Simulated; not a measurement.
# ZnH3OF at 2 levels of theory: results, times and hardware

ZnH3OF has 6 atoms, and is taken here as neutral and with spin multiplicity 1. A geometry optimisation at the B3LYP-D4/def2-SVP level (74 basis functions) finished in 11 s, on 2 threads of an AMD EPYC 7R13 (Zen 3).

Neighbour distances at the start: Zn–F 1.77 Å, Zn–O 1.77 Å, O–H 0.97 Å, H–H 0.70 Å. No bond of normal length joins ZnHOF and H2, which come within 2.18 Å. Geometry optimisation, computed with an electronic-structure code. Settings: def2-SVP (74 functions). B3LYP-D4 took 11 s on 2 threads of an AMD EPYC 7R13 (Zen 3). Result: energy −1955.92681 hartree, dipole 2.19 D.

Neighbour distances at the start: Zn–F 1.77 Å, Zn–O 1.75 Å, O–H 0.96 Å, H–H 0.71 Å. No bond of normal length joins ZnHOF and H2, which come within 2.18 Å. Geometry optimisation, run with an electronic-structure code. Settings: def2-SVP (74 functions); unrestricted. CAM-B3LYP took 56 s on 2 threads of an Arm Neoverse N1. Result: energy −1955.93228 hartree, dipole 1.89 D.

The B3LYP-D4 run was launched with `dft run input.yaml --threads 2 --pin off --max-ram 3072MiB --backend cpu --events-out ev --progress --plain --runs-dir out`.

Each time is the wall time of a single run on a shared host, where other jobs can slow it. The program was a development build of December 2026, and later builds may differ in speed. Unless noted, its times include a search for a lower state from other starts. The results hold for the settings shown, and need not be converged.
